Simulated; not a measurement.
# Timings for C3H5F2NO: r²SCAN, CCSD(T) and more

C3H5F2NO (SMILES CC(F)(F)C(N)=O) has 12 atoms, and is taken here as neutral and with spin multiplicity 1. A run at the CCSD(T)/def2-SVP level (123 basis functions) took 17 s, on 2 threads of an Intel Xeon. Every run below took under a minute.

Neighbour distances include: C–F 1.37 to 1.38 Å, C–O 1.21 Å, C–N 1.35 Å, C–C 1.50 to 1.55 Å. Single points, computed with an electronic-structure code. Each run used 2 threads of an Intel Xeon.
- PBE0 (def2-SVPD, 189 functions; also forces): 7.8 s; energy −446.24951 hartree, HOMO–LUMO gap 7.69 eV, dipole 2.58 D
- MP2 (def2-TZVPP, 287 functions; 7 frozen orbitals): 10 s; energy −446.34358 hartree, correlation energy −1.42487 hartree
- CCSD(T) (def2-SVP, 123 functions; 7 frozen orbitals): 17 s; energy −445.57058 hartree, correlation energy −1.18754 hartree

No ratio to PBE0/def2-SVPD is drawn for MP2/def2-TZVPP or CCSD(T)/def2-SVP, since the runs differ in settings.

Another geometry was used too. Neighbour distances include: C–F 1.37 Å, C–O 1.20 Å, C–N 1.34 Å, C–C 1.51 to 1.55 Å. Single point, run with an electronic-structure code. Settings: def2-SVP (123 functions); no search from other starts. r²SCAN-D4 took 2.3 s on 2 threads of an Intel Xeon. Result: energy −446.46127 hartree.

The CCSD(T)/def2-SVP run was launched with `dft run input.yaml --threads 2 --pin off --max-ram 4350MiB --events-out events.jsonl --progress --plain --runs-dir runs`.

Each time is the wall time of a single run on a host shared with other jobs, which makes it rough. The times of the program are those of a development build of December 2026. Unless noted, its times include a search for a lower state from other starts. Results belong to these settings; their convergence is not shown here.
